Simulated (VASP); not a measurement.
# RaSn3 at 3 levels of theory: results, times and hardware

The system is a crystal of composition RaSn3. A run at the r²SCAN level (4 atoms, 8×8×8 k mesh) finished in 14 min in VASP, with 1 MPI rank on an AMD EPYC (Zen 3).

Cell: 4 atoms, space group Pm-3m, edges of 5.084 Å, angles of 90°, 32.86 Å³ per atom. Single points with fields on a grid, computed with VASP 6.6.1. Settings: an 8×8×8 k mesh; no spin polarisation.

| Method | Basis | Gap (eV) | Pressure (GPa) | Wall time | Hardware |
| --- | --- | --- | --- | --- | --- |
| LDA | PAW (Ra_sv, Sn_d), 500 eV | none | −3.4 | 88 s | 1 MPI rank, AMD EPYC (Zen 5) |
| PBEsol | PAW (Ra_sv, Sn_d), 500 eV | none | −2.3 | 1.7 min | 1 MPI rank, AMD EPYC (Zen 5) |
| r²SCAN | PAW (Ra_sv, Sn_d), 550 eV | none | −0.3 | 14 min | 1 MPI rank, AMD EPYC (Zen 3) |

No ratio to LDA is drawn for r²SCAN, since the runs differ in hardware and settings. The time of r²SCAN includes a first step with PBE, which took 2.1 min.

Each step of the r²SCAN run was launched with `mpirun -np 1 vasp_std > vasp.out`.

Each time is the wall time of a single run on a shared host, where other jobs can slow it. The results hold for the settings shown, and need not be converged.
